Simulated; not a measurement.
# CHBSi at 11 levels of theory: results, times and hardware

CHBSi has 4 atoms, and is taken here as neutral and with spin multiplicity 5, which need not be its ground state. A run at the CCSD(T)/def2-QZVPP level (214 basis functions) finished in 46 s, on 4 threads of an Arm Neoverse V2. Every run below took under five minutes.

Neighbour distances: Si–C 1.75 Å, B–Si 2.10 Å, B–C 1.41 Å, Si–H 1.51 Å. Single points, computed with an electronic-structure code. Settings: unrestricted.

| Method | Basis | Energy (hartree) | Correlation energy (hartree) | Dipole (D) | Wall time | Hardware | Notes |
| --- | --- | --- | --- | --- | --- | --- | --- |
| LDA | cc-pVDZ (51 functions) | −350.87617 | – | – | 5.5 s | 1 thread, Arm Neoverse N1 |  |
| PBE | cc-pVDZ (51 functions) | −352.45793 | – | – | 11 s | 1 thread, Arm Neoverse N1 |  |
| r²SCAN | cc-pVDZ (51 functions) | −352.64068 | – | 0.96 | 22 s | 1 thread, Arm Neoverse N1 | also forces |
| HF | cc-pVDZ (51 functions) | −351.76911 | – | – | 3.1 s | 1 thread, Arm Neoverse N1 |  |
| B3LYP | cc-pVDZ (51 functions) | −352.71259 | – | – | 3.0 s | 1 thread, Arm Neoverse N1 |  |
| PBE0 | cc-pVDZ (51 functions) | −352.49387 | – | 0.95 | 4.0 s | 1 thread, Arm Neoverse N1 | also forces |
| r²SCAN0 | cc-pVDZ (51 functions) | −352.63092 | – | – | 7.5 s | 1 thread, Arm Neoverse N1 |  |
| B2PLYP | cc-pVDZ (51 functions) | −352.49204 | – | – | 4.5 s | 1 thread, Arm Neoverse N1 | 7 frozen orbitals |
| RPA@PBE | cc-pVDZ (51 functions) | −352.16572 | −0.42589 | – | 14 s | 1 thread, Arm Neoverse N1 | 7 frozen orbitals |
| CCSD(T) | cc-pVDZ (51 functions) | −352.03331 | −0.26421 | – | 18 s | 1 thread, Arm Neoverse N1 | 7 frozen orbitals; also forces |
| CCSD(T) | def2-TZVPP (118 functions) | −352.11365 | −0.31762 | – | 13 s | 1 × NVIDIA H100 + 2 threads, AMD EPYC 7R13 (Zen 3) | 7 frozen orbitals |
| CCSD(T) | def2-QZVPP (214 functions) | −352.14216 | −0.33474 | – | 46 s | 4 threads, Arm Neoverse V2 | 7 frozen orbitals |
| CCSDT(Q) | cc-pVDZ (51 functions) | −352.03655 | −0.26744 | – | 92 s | 1 thread, Arm Neoverse N1 | 7 frozen orbitals |

No ratio to PBE/cc-pVDZ is drawn for the higher levels, because of different hardware or settings or searches for a lower state. CCSDT(Q)/cc-pVDZ lies 3.24 millihartree below CCSD(T)/cc-pVDZ. The T1 diagnostic reaches 0.046, so coupled cluster is less dependable here than usual.

The CCSD(T)/def2-QZVPP run was launched with `dft run in.yaml --threads 4 --pin off --events-out ev --progress --plain --max-ram 9574MiB`.

Each time is the wall time of a single run on a shared host, where other jobs can slow it. Other jobs may have used the GPU too. The program was a development build of December 2026, and later builds may differ in speed. Unless noted, its times include a search for a lower state from other starts. The results hold for the settings shown, and need not be converged.
